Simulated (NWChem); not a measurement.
# What HF and B3LYP cost for C3ClN3Si

C3ClN3Si (SMILES N#C[Si](Cl)(C#N)C#N) has 8 atoms, and is taken here as neutral and with spin multiplicity 1. A run at the B3LYP/6-31G* level (128 basis functions) finished in 48 s in NWChem, on 1 thread of an Intel Xeon Platinum 8488C (Sapphire Rapids).

Neighbour distances: Si–Cl 2.00 Å, Si–C 1.83 Å, C–N 1.15 Å. Single points with forces, run with NWChem 7.3.0. Each run used 1 thread of an Intel Xeon Platinum 8488C (Sapphire Rapids).
- HF (3-21G, 80 functions): 7.5 s; energy −1020.14065 hartree
- B3LYP (6-31G*, 128 functions; Cartesian functions): 48 s; energy −1028.27114 hartree, HOMO–LUMO gap 7.43 eV, dipole 1.99 D

No ratio is drawn from the two times, since the runs differ in settings.

The B3LYP/6-31G* run was launched with `nwchem struct.nw > struct.out`.

Each time is the wall time of a single run on a host shared with other jobs, which makes it rough. Results belong to these settings; their convergence is not shown here.
